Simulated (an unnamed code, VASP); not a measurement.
# Timings for Li6CrO6: PBE, r²SCAN and more

The system is a periodic cell of composition Li6CrO6. A run at the r²SCAN level (26 atoms, 5×5×2 k mesh) finished in 2.9 min in the unnamed code, on 1 thread of an AMD EPYC 7R43 (Zen 3).

Cell: 26 atoms, space group Cc, edges of 5.659, 5.659 and 10.903 Å, angles of 90.9°, 90.9° and 59.5°, 11.57 Å³ per atom. Single points with forces, stress, populations and field gradients, run with the unnamed code. Settings: a 5×5×2 k mesh; no spin polarisation. Each run used 1 thread of an AMD EPYC 7R43 (Zen 3).

| Method | Basis | Gap (eV) | Pressure (GPa) | Largest force (eV/Å) | Wall time | Notes |
| --- | --- | --- | --- | --- | --- | --- |
| LDA | PAW, 420 eV | 0.47 | −7.8 | 1.227 | 1.7 min |  |
| PBE | PAW, 420 eV | 0.46 | −1.8 | 0.561 | 77 s |  |
| r²SCAN | PAW, 500 eV | 0.51 | −4.8 | 1.122 | 2.9 min | also fields on a grid |

No ratio to PBE is drawn for r²SCAN, since the runs differ in settings. The forces show that the atoms are well away from equilibrium.

The cell is the same as above. Single point with forces, stress and field gradients, computed with VASP 6.6.1. Settings: plane waves to 720 eV with PAW (Cr_pv, Li_sv, O); a 5×5×2 k mesh; no spin polarisation. r²SCAN result: gap 0.49 eV, pressure −4.5 GPa, largest force 0.772 eV/Å.

The forces show that the atoms are well away from equilibrium.

The r²SCAN (unnamed code) run was launched with `dft run input.yaml --threads 1 --pin off --max-ram 2560MiB --backend cpu --events-out ev --progress --plain --runs-dir out`.

Each time is the wall time of a single run on a host shared with other jobs, which makes it rough. The times of the unnamed code are those of a development build of December 2026. Gaps are read on the k mesh, which can miss the band edges. The results hold for the settings shown, and need not be converged.
